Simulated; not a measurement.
# C5H4F3NO at 3 levels of theory: results, times and hardware

C5H4F3NO (SMILES Oc1c[nH]c(C(F)(F)F)c1) has 14 atoms, and is taken here as neutral and with spin multiplicity 1. A run at the CCSD(T)/def2-SVP level (160 basis functions) needed 3.9 min, on 2 threads of an Intel Xeon at 2.5 GHz (Skylake/Cascade Lake).

Neighbour distances include: C–F 1.36 Å, C–O 1.36 Å, C–N 1.37 to 1.38 Å, C–C 1.40 to 1.49 Å. Single points, run with an electronic-structure code. Each one ran with 2 threads of an Intel Xeon at 2.5 GHz (Skylake/Cascade Lake).
- MP2 (def2-TZVPP, 366 functions; 10 frozen orbitals): 57 s; energy −621.50714 hartree, correlation energy −1.97369 hartree
- CCSD(T) (def2-SVP, 160 functions; 10 frozen orbitals): 3.9 min; energy −620.42837 hartree, correlation energy −1.63337 hartree

No ratio is drawn from the two times, since the runs differ in settings.

Another geometry was used too. Neighbour distances include: C–F 1.35 Å, C–O 1.36 Å, C–N 1.36 Å, C–C 1.38 to 1.48 Å. Single point, run with an electronic-structure code. Settings: def2-SVP (160 functions); no search from other starts. r²SCAN-D4 took 6.3 s on 2 threads of an Intel Xeon at 2.5 GHz (Skylake/Cascade Lake). Result: energy −621.67700 hartree, HOMO–LUMO gap 4.72 eV.

The CCSD(T)/def2-SVP run was launched with `dft run input.yaml --threads 2 --pin off --max-ram 5220MiB --events-out events.jsonl --progress --plain --runs-dir runs`.

Each time is the wall time of a single run on a shared host, where other jobs can slow it. The program was a development build of December 2026, and later builds may differ in speed. Unless noted, its times include a search for a lower state from other starts. The results hold for the settings shown, and need not be converged.
